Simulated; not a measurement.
# Timings for CaF3: PBE, HSE06 and more

The system is a crystal of composition CaF3. A relaxation of cell and atoms at the HSE06 level (4 atoms, 6×6×6 k mesh) finished in 3.9 min, on one NVIDIA H100 GPU and 2 threads of an AMD EPYC 7R13 (Zen 3).

Starting cell: 4 atoms, space group I4/mmm, edges of 4.195 Å, angles of 126.2°, 126.2° and 79.6°, 11.63 Å³ per atom. Relaxations of cell and atoms, computed with an electronic-structure code.

| Method | Basis | k mesh | Relaxed volume (Å³/atom) | Gap (eV) | Net moment (μB) | Wall time | Hardware | Notes |
| --- | --- | --- | --- | --- | --- | --- | --- | --- |
| PBE | PAW, 420 eV | 16×16×16 | 11.87 | none | – | 3.1 min | 1 thread, Arm Neoverse V2 | no spin polarisation |
| r²SCAN | PAW, 500 eV | 16×16×16 | 11.24 | none | 1.00 | 5.9 min | 1 thread, Intel Xeon Platinum 8488C (Sapphire Rapids) | spin-polarised; also populations and fields on a grid |
| HSE06 | PAW, 420 eV | 6×6×6 | 11.47 | none | – | 3.9 min | 1 × NVIDIA H100 + 2 threads, AMD EPYC 7R13 (Zen 3) | no spin polarisation; also fields on a grid |
| PBE0 | PAW, 420 eV | 6×6×6 | 11.41 | none | – | 54 s | 1 × NVIDIA H100 + 2 threads, AMD EPYC 7R13 (Zen 3) | no spin polarisation |

No ratio to PBE is drawn for r²SCAN, HSE06 or PBE0, since the runs differ in hardware and settings.

The r²SCAN run was launched with `dft run input.yaml --threads 1 --pin off --max-ram 2560MiB --backend cpu --events-out ev --progress --plain --runs-dir out`.

Each time is the wall time of a single run on a host shared with other jobs, which makes it rough. Other jobs may have used the GPU too. The program was a development build of December 2026, and later builds may differ in speed. With spin, its times can include a search for a lower state. Some runs may not have reached the lowest state. The results hold for the settings shown, and need not be converged.
